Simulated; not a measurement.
# How long does CCSD(T) take for C5H8BN?

C5H8BN (SMILES BC1=CC=C(N)C1) has 15 atoms, and is taken here as neutral and with spin multiplicity 1. A run at the CCSD(T)/def2-SVP level (138 basis functions) took 88 s, on 2 threads of an Intel Xeon at 2.5 GHz (Skylake/Cascade Lake).

Neighbour distances include: C–N 1.35 Å, C–C 1.38 to 1.52 Å, B–C 1.51 Å, N–H 1.01 Å. Single points, run with an electronic-structure code. Each one ran with 2 threads of an Intel Xeon at 2.5 GHz (Skylake/Cascade Lake).
- MP2 (def2-TZVPP, 329 functions; 7 frozen orbitals): 57 s; energy −274.30238 hartree, correlation energy −1.10838 hartree
- CCSD(T) (def2-SVP, 138 functions; 7 frozen orbitals): 88 s; energy −273.89800 hartree, correlation energy −1.00417 hartree

No cost ratio is given, since the runs differ in settings.

Another geometry was used too. Neighbour distances include: C–N 1.36 Å, C–C 1.36 to 1.51 Å, B–C 1.51 Å, N–H 1.01 Å. Single point, run with an electronic-structure code. Settings: def2-SVP (138 functions); no search from other starts. r²SCAN-D4 took 9.3 s on 2 threads of an Intel Xeon at 2.5 GHz (Skylake/Cascade Lake). Result: energy −274.54536 hartree, HOMO–LUMO gap 2.98 eV.

The CCSD(T)/def2-SVP run was launched with `dft run input.yaml --threads 2 --pin off --max-ram 5220MiB --events-out events.jsonl --progress --plain --runs-dir runs`.

Each time is the wall time of a single run on a shared host, where other jobs can slow it. The times of the program are those of a development build of December 2026. Unless noted, its times include a search for a lower state from other starts. Results belong to these settings; their convergence is not shown here.
